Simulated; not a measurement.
# What PBE and CCSD(T) cost for CH6AlFSe

CH6AlFSe has 10 atoms, and is taken here as neutral and with spin multiplicity 1. A run at the CCSD(T)/def2-TZVPP level (236 basis functions) took 17 s, on 8 threads of an Intel Xeon 6975P-C (Granite Rapids).

Neighbour distances include: Al–Se 2.32 Å, Al–F 1.65 Å, Al–C 1.93 Å, Se–H 1.47 Å. No bond of normal length joins CH4AlFSe and H2, which come within 2.42 Å. The geometry need not be a minimum. Single points, run with an electronic-structure code. Each one ran with 8 threads of an Intel Xeon 6975P-C (Granite Rapids).

| Method | Basis | Energy (hartree) | Correlation energy (hartree) | HOMO–LUMO gap (eV) | Wall time | Notes |
| --- | --- | --- | --- | --- | --- | --- |
| BLYP-D4 | def2-TZVPP (236 functions) | −2785.73348 | – | – | 0.75 s |  |
| PBE-D4 | def2-TZVPP (236 functions) | −2785.06510 | – | – | 0.75 s |  |
| B97M-V | def2-TZVPP (236 functions) | −2785.18689 | – | – | 2.5 s |  |
| r²SCAN-D4 | def2-TZVPP (236 functions) | −2785.61716 | – | – | 1.2 s |  |
| HF | STO-3G (43 functions) | −2751.57193 | – | – | 0.15 s |  |
| B3LYP-D4 | def2-TZVPP (236 functions) | −2785.79844 | – | – | 1.0 s |  |
| PBE0-D4 | def2-TZVPP (236 functions) | −2785.17575 | – | 7.18 | 1.0 s |  |
| ωB97M-V | def2-TZVPP (236 functions) | −2785.50733 | – | – | 2.0 s |  |
| B2PLYP | def2-TZVPP (236 functions) | −2785.13038 | – | – | 1.4 s | 16 frozen orbitals |
| MP2 | def2-QZVPP (453 functions) | −2783.96078 | −1.16089 | – | 9.0 s | 16 frozen orbitals |
| RPA@PBE | def2-TZVPP (236 functions) | −2783.98966 | −1.30629 | – | 1.4 s | 16 frozen orbitals |
| CCSD(T) | def2-TZVPP (236 functions) | −2783.61189 | −0.87395 | – | 17 s | 16 frozen orbitals |

With matching settings and hardware, B2PLYP/def2-TZVPP took about 0.58 times as long as B97M-V/def2-TZVPP, RPA@PBE/def2-TZVPP about 0.54 times and CCSD(T)/def2-TZVPP about 6.8 times. A ratio under one can come from fewer iterations or a quieter host. No ratio to B97M-V/def2-TZVPP is drawn for MP2/def2-QZVPP, since the runs differ in settings.

The CCSD(T)/def2-TZVPP run was launched with `dft run in.yaml --threads 8 --pin off --events-out ev --progress --plain --max-ram 19148MiB`.

Times are wall-clock times, each measured once on a shared host, where other jobs can slow it. The program was a development build of December 2026, and later builds may differ in speed. Unless noted, its times include a search for a lower state from other starts. Results belong to these settings; their convergence is not shown here.
